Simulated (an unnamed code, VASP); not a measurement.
# What PBE and r²SCAN cost for MnOsS3

The system is a crystal of composition MnOsS3. A run at the r²SCAN level (5 atoms, 8×8×8 k mesh) finished in 3.2 min in VASP, with 1 MPI rank on an Intel Xeon.

Starting cell: 5 atoms, space group Pm-3m, edges of 4.641 Å, angles of 90°, 19.99 Å³ per atom. Relaxation of cell and atoms, run with the unnamed code. Further output: populations. Settings: plane waves to 420 eV with PAW; an 8×8×8 k mesh; spin-polarised; PBE. Result: relaxed volume 20.06 Å³/atom, no gap, net moment 4.01 μB.

Another cell: 5 atoms, space group Pm-3m, edges of 4.285 Å, angles of 90°, 15.73 Å³ per atom. Single point, computed with VASP 6.6.1. Settings: plane waves to 660 eV with PAW (Mn_pv, Os, S); an 8×8×8 k mesh; no spin polarisation. r²SCAN took 3.2 min with 1 MPI rank on an Intel Xeon. Result: no gap, pressure 0.0 GPa.

The time of r²SCAN includes a first step with PBE, which took 58 s.

Each step of the r²SCAN run was launched with `mpirun -np 1 vasp_std > vasp.out`.

Each time is the wall time of a single run on a shared host, where other jobs can slow it. The unnamed code was a development build of December 2026. The results hold for the settings shown, and need not be converged.
